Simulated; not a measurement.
# GeSO: results and run times by method

GeSO has 3 atoms, and is taken here with a charge of +1 and with spin multiplicity 2. A run at the CCSD(T)/cc-pVDZ level (59 basis functions) needed 83 s, on 1 thread of an AMD EPYC 7B13 (Zen 3). Every run below took under five minutes.

Neighbour distances: Ge–S 2.32 Å, Ge–O 1.73 Å. Single points, computed with an electronic-structure code. Settings: cc-pVDZ (59 functions); unrestricted. Each one ran with 1 thread of an AMD EPYC 7B13 (Zen 3).

| Method | Energy (hartree) | Correlation energy (hartree) | Wall time | Notes |
| --- | --- | --- | --- | --- |
| PBE | −2549.43907 | – | 15 s |  |
| HF | −2547.38604 | – | 21 s |  |
| CCSD(T) | −2547.74966 | −0.36362 | 83 s | 20 frozen orbitals |

No ratio to PBE is drawn for CCSD(T), because of searches for a lower state. ⟨S²⟩ of the unrestricted determinant reaches 1.64, against 0.75 for a pure spin state. The T1 diagnostic reaches 0.064, so coupled cluster is less dependable here than usual.

The CCSD(T) run was launched with `dft run in.yaml --threads 1 --pin off --events-out ev --progress --plain --max-ram 2393MiB`.

Times are wall-clock times, each measured once on a shared host, where other jobs can slow it. The program was a development build of December 2026, and later builds may differ in speed. Unless noted, its times include a search for a lower state from other starts. The results hold for the settings shown, and need not be converged.
